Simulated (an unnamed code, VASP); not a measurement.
NbSnSb3: PBEsol and r²SCAN

The system is a crystal of composition NbSnSb3. A relaxation of cell and atoms at the r²SCAN+rVV10 level (5 atoms, 4×4×4 k mesh) took 8.7 min in the unnamed code, on 2 threads of an Intel Xeon at 2.5 GHz (Skylake/Cascade Lake).

Starting cell: 5 atoms, space group R3m, edges of 5.470 Å, angles of 102.9°, 29.80 Å³ per atom. Relaxation of cell and atoms, computed with the unnamed code. Settings: plane waves to 500 eV with PAW; a 4×4×4 k mesh; no spin polarisation. r²SCAN+rVV10 took 8.7 min on 2 threads of an Intel Xeon at 2.5 GHz (Skylake/Cascade Lake). Result: relaxed volume 30.95 Å³/atom, no gap.

The cell is the same as at the start above. Single point with forces and stress, computed with VASP 6.6.1. Settings: plane waves to 500 eV with PAW (Nb_sv, Sb, Sn_d); a 4×4×4 k mesh; no spin polarisation; PBEsol. Result: no gap, pressure 0.0 GPa, largest force 0.013 eV/Å.

The r²SCAN+rVV10 run was launched with:
    dft run input.yaml --threads 2 --pin off --max-ram 2211MiB --backend cpu --events-out ev --progress --plain --runs-dir out

Each time is the wall time of a single run on a shared host, where other jobs can slow it. The times of the unnamed code are those of a development build of December 2026. Results belong to these settings; their convergence is not shown here.
